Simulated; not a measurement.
# What PBEsol and r²SCAN cost for PI3

The system is a crystal of composition PI3. A relaxation of cell and atoms at the r²SCAN+rVV10 level (8 atoms, 4×4×4 k mesh) took 94 s, on 4 threads of an AMD EPYC (Zen 3). Every run below took under five minutes.

Starting cell: 8 atoms, space group R-3c, edges of 7.436 Å, angles of 55.4°, 32.47 Å³ per atom. Relaxation of cell and atoms, computed with an electronic-structure code. Further output: fields on a grid. Settings: plane waves to 500 eV with PAW; a 4×4×4 k mesh; no spin polarisation. r²SCAN+rVV10 took 94 s on 4 threads of an AMD EPYC (Zen 3). Result: relaxed volume 33.47 Å³/atom, gap 0.29 eV.

Starting cell: 8 atoms, space group R-3c, edges of 7.923 Å, angles of 59.8°, 43.76 Å³ per atom. Relaxation of cell and atoms, computed with an electronic-structure code. Settings: plane waves to 420 eV with PAW; a 4×4×4 k mesh; no spin polarisation. PBEsol took 93 s on 4 threads of an AMD EPYC (Zen 3). Result: relaxed volume 32.47 Å³/atom, gap 0.22 eV.

The r²SCAN+rVV10 run was launched with `dft run input.yaml --threads 4 --pin off --max-ram 4608MiB --backend cpu --events-out ev --progress --plain --runs-dir out`.

Each time is the wall time of a single run on a shared host, where other jobs can slow it. The times of the program are those of a development build of December 2026. Gaps are read on the k mesh, which can miss the band edges. The results hold for the settings shown, and need not be converged.
